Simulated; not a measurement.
# The cost of calculations on GaSiNH6Te

GaSiNH6Te has 10 atoms, and is taken here as neutral and with spin multiplicity 1. A run at the CCSD(T)/def2-TZVPP level (255 basis functions) took 75 s, on 4 threads of an Intel Xeon 6985P-C. Every run below took under five minutes.

Neighbour distances include: Ga–Te 2.88 Å, Si–Te 2.69 Å, Ga–Si 2.36 Å, Si–N 1.70 Å. Single points, run with an electronic-structure code. Settings: core potential. Hardware for each run: 4 threads of an Intel Xeon 6985P-C.

| Method | Basis | Energy (hartree) | Correlation energy (hartree) | HOMO–LUMO gap (eV) | Dipole (D) | Wall time | Notes |
| --- | --- | --- | --- | --- | --- | --- | --- |
| LDA | def2-TZVPP (255 functions) | −2535.75110 | – | 3.93 | – | 1.0 s |  |
| revPBE-D4 | def2-TZVPP (255 functions) | −2540.65961 | – | 3.98 | – | 1.4 s |  |
| B97M-V | def2-TZVPP (255 functions) | −2540.34920 | – | 4.28 | – | 4.8 s |  |
| r²SCAN-D4 | def2-TZVPP (255 functions) | −2540.84917 | – | 4.36 | 2.61 | 3.0 s | also forces |
| HSE06-D4 | def2-TZVPP (255 functions) | −2540.37527 | – | 4.91 | – | 2.9 s |  |
| PBE0-D4 | def2-TZVPP (255 functions) | −2540.38782 | – | 5.65 | – | 3.2 s |  |
| r²SCAN0-D4 | def2-TZVPP (255 functions) | −2540.78371 | – | 5.90 | – | 3.6 s |  |
| B2PLYP | def2-TZVPP (255 functions) | −2540.09388 | – | – | – | 4.2 s | 19 frozen orbitals |
| MP2 | def2-QZVPP (478 functions) | −2538.72941 | −1.48147 | – | – | 21 s | 19 frozen orbitals |
| RPA@PBE | def2-TZVPP (255 functions) | −2538.68507 | −1.56456 | – | – | 3.7 s | 19 frozen orbitals |
| CCSD(T) | def2-TZVPP (255 functions) | −2538.28247 | −1.08845 | – | – | 75 s | 19 frozen orbitals |

On like hardware and at like settings, B2PLYP/def2-TZVPP took about 4.2 times as long as LDA/def2-TZVPP, RPA@PBE/def2-TZVPP about 3.7 times and CCSD(T)/def2-TZVPP about 75 times. No ratio to LDA/def2-TZVPP is drawn for r²SCAN-D4/def2-TZVPP or MP2/def2-QZVPP, since the runs differ in settings.

The CCSD(T)/def2-TZVPP run was launched with `dft run in.yaml --threads 4 --pin off --events-out ev --progress --plain --max-ram 10444MiB`.

Times are wall-clock times, each measured once on a shared host, where other jobs can slow it. The times of the program are those of a development build of December 2026. Unless noted, its times include a search for a lower state from other starts. The results hold for the settings shown, and need not be converged.
